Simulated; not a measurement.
# What PBE and CCSD(T) cost for C3H7NOSi

C3H7NOSi (SMILES C=CN=CO[SiH3]) has 13 atoms, and is taken here as neutral and with spin multiplicity 1. A run at the CCSD(T)/def2-TZVPP level (295 basis functions) finished in 16 min, on 4 threads of an Arm Neoverse V1.

Neighbour distances include: Si–O 1.69 Å, C–O 1.33 Å, C–N 1.26 to 1.39 Å, C–C 1.33 Å. Single points, run with an electronic-structure code. Each run used 4 threads of an Arm Neoverse V1.

| Method | Basis | Energy (hartree) | Correlation energy (hartree) | HOMO–LUMO gap (eV) | Dipole (D) | Wall time | Notes |
| --- | --- | --- | --- | --- | --- | --- | --- |
| PBE-D4 | def2-TZVPP (295 functions) | −537.66074 | – | 4.11 | 0.80 | 3.1 s | also forces |
| r²SCAN-D4 | def2-TZVPP (295 functions) | −537.94166 | – | 4.46 | 0.84 | 6.0 s | also forces |
| PBE0-D4 | def2-TZVPP (295 functions) | −537.69967 | – | 6.13 | – | 3.7 s |  |
| ωB97M-V | def2-TZVPP (295 functions) | −537.98464 | – | 10.37 | 0.92 | 14 s | also forces |
| ωB97X-V | def2-TZVPP (295 functions) | −537.97909 | – | 10.54 | – | 9.5 s |  |
| B2PLYP | def2-TZVPP (295 functions) | −537.78786 | – | – | – | 8.5 s | 10 frozen orbitals |
| MP2 | def2-QZVPP (565 functions) | −537.16749 | −1.10739 | – | – | 38 s | 10 frozen orbitals |
| CCSD(T) | def2-TZVPP (295 functions) | −537.16424 | −1.12469 | – | – | 16 min | 10 frozen orbitals |

At the same numerical settings on the same kind of machine, r²SCAN-D4/def2-TZVPP took about 2.0 times as long as PBE-D4/def2-TZVPP, and ωB97M-V/def2-TZVPP about 4.6 times. No ratio to PBE-D4/def2-TZVPP is drawn for the other higher levels, since the runs differ in settings.

The CCSD(T)/def2-TZVPP run was launched with `dft run in.yaml --threads 4 --pin off --events-out ev --progress --plain --max-ram 10444MiB`.

Times are wall-clock times, each measured once on a host shared with other jobs, which makes it rough. The program was a development build of December 2026, and later builds may differ in speed. Unless noted, its times include a search for a lower state from other starts. The results hold for the settings shown, and need not be converged.
